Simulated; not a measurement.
# Li63BS32: results and run times by method

The system is a supercell of composition Li63BS32 with a charge of +2 per cell. A run at the HSE06 level (96 atoms, 1×1×1 shifted k mesh) took 18 s, on one NVIDIA GB200 GPU and 8 threads of an Arm Neoverse V2.

Cell: 96 atoms, edges of 11.314 Å, angles of 90°, 15.09 Å³ per atom. Single point with forces, populations and analysis of states, run with an electronic-structure code. Settings: plane waves to 420 eV with PAW; a 1×1×1 shifted k mesh; no spin polarisation; symmetry off. HSE06 took 18 s on one NVIDIA GB200 GPU and 8 threads of an Arm Neoverse V2. Result: gap 4.65 eV, largest force 0.076 eV/Å.

Starting cell: 96 atoms, edges of 11.314 Å, angles of 90°, 15.09 Å³ per atom. Its atoms' positions may differ from those above. Relaxation of the atoms, run with an electronic-structure code. Further output: populations. Settings: plane waves to 420 eV with PAW; a 1×1×1 shifted k mesh; no spin polarisation; symmetry off. PBEsol took 5.0 s on one NVIDIA GB200 GPU and 8 threads of an Arm Neoverse V2. Result: gap 3.51 eV.

The HSE06 run was launched with `dft run in.yaml --threads 8 --pin off --max-ram 118750MiB --runs-dir r --events-out ev --progress --plain --backend cuda --devices 0, --max-vram 170GiB`.

Times are wall-clock times, each measured once on a shared host, where other jobs can slow it. Other jobs may have used the GPU too. The program was a development build of December 2026, and later builds may differ in speed. Gaps lie between the cell's highest filled and lowest empty level on the k mesh. Results belong to these settings; their convergence is not shown here.
